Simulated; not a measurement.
Timings for Ca4Se3: PBE, B2PLYP and more

Ca4Se3 has 7 atoms, and is taken here as neutral and with spin multiplicity 3, which need not be its ground state. A run at the B2PLYP/def2-SVP level (192 basis functions) needed 60 s, on 4 threads of an Intel Xeon at 2.5 GHz, building on an earlier run. Every run below took under five minutes.

Neighbour distances: Ca–Se 2.73 to 2.82 Å, Ca–Ca 3.67 to 3.86 Å. Single points, computed with an electronic-structure code. Settings: def2-SVP (192 functions); unrestricted; no search from other starts. Each run used 4 threads of an Intel Xeon at 2.5 GHz.

Method   Energy (hartree)  Wall time  Notes
PBE-D4   −9912.23109       41 s       started from an earlier run
PBE0-D4  −9912.64724       54 s
B2PLYP   −9912.29835       60 s       47 frozen orbitals; started from an earlier run

No ratio to PBE-D4 is drawn for PBE0-D4 or B2PLYP, because of different settings or a start from an earlier run.

The B2PLYP run was launched with:
    dft run in.yaml --threads 4 --pin off --events-out ev --progress --plain --max-ram 4787MiB

Each time is the wall time of a single run on a shared host, where other jobs can slow it. The program was a development build of December 2026, and later builds may differ in speed. Results belong to these settings; their convergence is not shown here.
